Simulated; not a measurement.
ZnGaSi2H3 at 2 levels of theory: results, times and hardware

ZnGaSi2H3 (SMILES [SiH3][Si-]1[Zn][Ga+]1) has 7 atoms, and is taken here as neutral and with spin multiplicity 1. A run at the r²SCAN-D4/def2-SVP level (114 basis functions) needed 1.7 s, on 2 threads of an Intel Xeon 6975P-C (Granite Rapids).

Neighbour distances include: Zn–Ga 2.76 Å, Ga–Si 2.56 Å, Zn–Si 2.58 Å, Si–Si 2.36 Å. Single points, computed with an electronic-structure code. Hardware for each run: 2 threads of an Intel Xeon 6975P-C (Granite Rapids).

Method     Basis                     Energy (hartree)  HOMO–LUMO gap (eV)  Wall time  Notes
r²SCAN-D4  def2-SVP (114 functions)  −4284.21040       0.51                1.7 s      no search from other starts
HF         STO-3G (57 functions)     −4230.98294       –                   3.6 s

No ratio is drawn from the two times, since the runs differ in settings.

The r²SCAN-D4/def2-SVP run was launched with:
    dft run input.yaml --threads 2 --pin off --max-ram 4350MiB --events-out events.jsonl --progress --plain --runs-dir runs

Each time is the wall time of a single run on a host shared with other jobs, which makes it rough. The times of the program are those of a development build of December 2026. Unless noted, its times include a search for a lower state from other starts. Results belong to these settings; their convergence is not shown here.
